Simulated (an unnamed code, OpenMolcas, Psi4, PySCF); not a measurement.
CCSDT(Q) for CH

CH has 2 atoms, and is taken here with a charge of −1 and with spin multiplicity 1.

Neighbour distances: C–H 1.12 Å. Single points, computed with the unnamed code.

Method    Basis                       Energy (hartree)  Correlation energy (hartree)  HOMO–LUMO gap (eV)  Wall time  Hardware                   Notes
BLYP      def2-TZVPPD (54 functions)  −38.47011         –                             –                   0.84 s     1 thread, Arm Neoverse V2
PBE       def2-TZVPPD (54 functions)  −38.42157         –                             –                   0.80 s     1 thread, Arm Neoverse V2
r²SCAN    def2-TZVPPD (54 functions)  −38.44745         –                             0.02                2.4 s      1 thread, Arm Neoverse V2
HF        def2-TZVPPD (54 functions)  −38.22196         –                             7.13                0.22 s     1 thread, Arm Neoverse V2
B3LYP     def2-TZVPPD (54 functions)  −38.48942         –                             1.44                0.64 s     1 thread, Arm Neoverse V2
PBE0      def2-TZVPPD (54 functions)  −38.42444         –                             1.86                0.62 s     1 thread, Arm Neoverse V2
ωB97M-V   def2-TZVPPD (54 functions)  −38.46623         –                             5.98                4.2 s      1 thread, Arm Neoverse V2
PBE-QIDH  def2-TZVPPD (54 functions)  −38.41568         –                             –                   0.87 s     1 thread, Arm Neoverse V2  1 frozen orbital
MP2       def2-TZVPPD (54 functions)  −38.36808         −0.14612                      –                   0.30 s     1 thread, Arm Neoverse V2  1 frozen orbital
RPA@PBE0  def2-TZVPPD (54 functions)  −38.46572         −0.24746                      –                   0.99 s     1 thread, Arm Neoverse V2  1 frozen orbital
CCSD(T)   def2-TZVPPD (54 functions)  −38.40042         −0.17846                      –                   0.66 s     1 thread, Arm Neoverse V2  1 frozen orbital
full CI   3-21G (11 functions)        −38.02914         –                             –                   0.52 s     1 thread, Arm Neoverse V1  1 frozen orbital

No ratio to PBE/def2-TZVPPD is drawn for the higher levels, because of different hardware or settings or searches for a lower state. The highest filled level lies above zero in at least one run, where the extra charge is then held only by the finite basis. MP2/def2-TZVPPD gives 82 % of the correlation energy of CCSD(T)/def2-TZVPPD.

The geometry is the same as above. Single points, run with PySCF 2.14.0. Settings: def2-TZVPPD (54 functions).

Method    Energy (hartree)  Correlation energy (hartree)  HOMO–LUMO gap (eV)  Hardware                   Notes
r²SCAN    −38.44745         –                             0.02                1 thread, Arm Neoverse V1
B3LYP     −38.48942         –                             1.44                1 thread, Arm Neoverse V1
B2PLYP    −38.44509         –                             –                   1 thread, Arm Neoverse V1  1 frozen orbital
CCSD(T)   −38.40042         −0.17846                      –                   1 thread, Arm Neoverse V1  1 frozen orbital
CCSDT(Q)  −38.40978         −0.18782                      –                   1 thread, Arm Neoverse N1  1 frozen orbital

No ratio to r²SCAN is drawn for the higher levels, because of different hardware or a very short run. The highest filled level lies above zero in at least one run, where the extra charge is then held only by the finite basis. CCSDT(Q) lies 9.36 millihartree below CCSD(T).

The geometry is the same as above. Single points, computed with Psi4 1.11. Settings: def2-TZVPPD (54 functions). Each run used 1 thread of an Intel Xeon at 2.5 GHz (Skylake/Cascade Lake).

Method      Energy (hartree)  Correlation energy (hartree)  HOMO–LUMO gap (eV)  Notes
r²SCAN      −38.44745         –                             0.02                also forces
HF          −38.22196         –                             7.13
B3LYP       −38.48942         –                             1.44
DSD-PBEP86  −38.40241         –                             –                   1 frozen orbital; density fitting for correlation
MP2         −38.36808         −0.14612                      –                   1 frozen orbital
MP3         −38.38706         −0.16510                      –                   1 frozen orbital
CCSD(T)     −38.40042         −0.17846                      –                   1 frozen orbital

The highest filled level lies above zero in at least one run, where the extra charge is then held only by the finite basis. MP2 gives 82 % of the correlation energy of CCSD(T).

The geometry is the same as above. Single points, run with OpenMolcas 26.06. Settings: def2-TZVPPD (54 functions). Each run used 1 thread of an Arm Neoverse V1.

Method   Energy (hartree)  Correlation energy (hartree)  HOMO–LUMO gap (eV)  Notes
PBE      −38.42157         –                             0.58
r²SCAN   −38.44744         –                             0.02
HF       −38.22196         –                             7.13
B3LYP    −38.48942         –                             1.44
B2PLYP   −38.44509         –                             –                   1 frozen orbital
MP2      −38.36808         −0.14612                      –                   1 frozen orbital
CCSD(T)  −38.40042         −0.17846                      –                   1 frozen orbital

The highest filled level lies above zero in at least one run, where the extra charge is then held only by the finite basis. MP2 gives 82 % of the correlation energy of CCSD(T).

The CCSDT(Q)/def2-TZVPPD run was launched with:
    OMP_NUM_THREADS=1 python calc.py

Each time is the wall time of a single run on a host shared with other jobs, which makes it rough. The unnamed code was a development build of December 2026, and later builds may differ in speed. Unless noted, its times include a search for a lower state from other starts. The results hold for the settings shown, and need not be converged.
